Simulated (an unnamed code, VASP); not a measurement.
# Timings for Si16O33: PBE, HSE06 and more

The system is a supercell of composition Si16O33. A run at the HSE06 level (49 atoms, 1×1×1 k mesh) finished in 11 min in VASP, on one NVIDIA H100 GPU and 1 MPI rank on an AMD EPYC 7R13 (Zen 3).

Cell: 49 atoms, edges of 10.098 Å, angles of 119.6°, 119.6° and 90.7°, 14.95 Å³ per atom. Single points with forces and stress, computed with VASP 6.6.1. Settings: a 1×1×1 k mesh; no spin polarisation.

| Method | Basis | Gap (eV) | Pressure (GPa) | Largest force (eV/Å) | Wall time | Hardware | Notes |
| --- | --- | --- | --- | --- | --- | --- | --- |
| PBE | PAW (O, Si), 520 eV | 4.65 | 0.2 | 0.166 | 3.6 min | 1 MPI rank, Intel Xeon |  |
| r²SCAN | PAW (O, Si), 580 eV | 5.32 | −4.4 | 0.380 | 14 min | 1 MPI rank, Intel Xeon |  |
| HSE06 | PAW (O, Si), 520 eV | 6.88 | −4.7 | 0.867 | 11 min | 1 × NVIDIA H100 + 1 MPI rank, AMD EPYC 7R13 (Zen 3) | PRECFOCK = Fast |

No ratio to PBE is drawn for r²SCAN or HSE06, since the runs differ in hardware or settings. The gap is 2.23 eV wider with HSE06 than with PBE. The times of r²SCAN and HSE06 include a first step with PBE, which took 3.8 min and 1.7 min. A busy host probably lengthened the run of HSE06.

The cell is the same as above. Single points with forces, computed with the unnamed code. Settings: a 1×1×1 k mesh; no spin polarisation. Each run used 8 threads of an Intel Xeon Platinum 8259CL (Cascade Lake).

| Method | Basis | Gap (eV) | Largest force (eV/Å) | Notes |
| --- | --- | --- | --- | --- |
| PBE | PAW (an earlier set), 420 eV | 4.68 | 0.022 | started from an earlier run |
| r²SCAN | PAW (an earlier set), 500 eV | 5.36 | 0.426 |  |
| HSE06 | PAW (an earlier set), 420 eV | 6.87 | 1.077 | started from an earlier run; also populations and analysis of states |

No ratio to PBE is drawn for r²SCAN or HSE06, since the runs differ in settings. The gap is 2.19 eV wider with HSE06 than with PBE.

Each step of the HSE06 (VASP) run was launched with `mpirun -np 1 vasp_gam > vasp.out`.

Times are wall-clock times, each measured once on a shared host, where other jobs can slow it. Other jobs may have used the GPU too. The unnamed code was a development build of December 2026. Gaps lie between the cell's highest filled and lowest empty level on the k mesh. The 1×1×1 mesh is coarse, and a denser one would cost more. The results hold for the settings shown, and need not be converged.
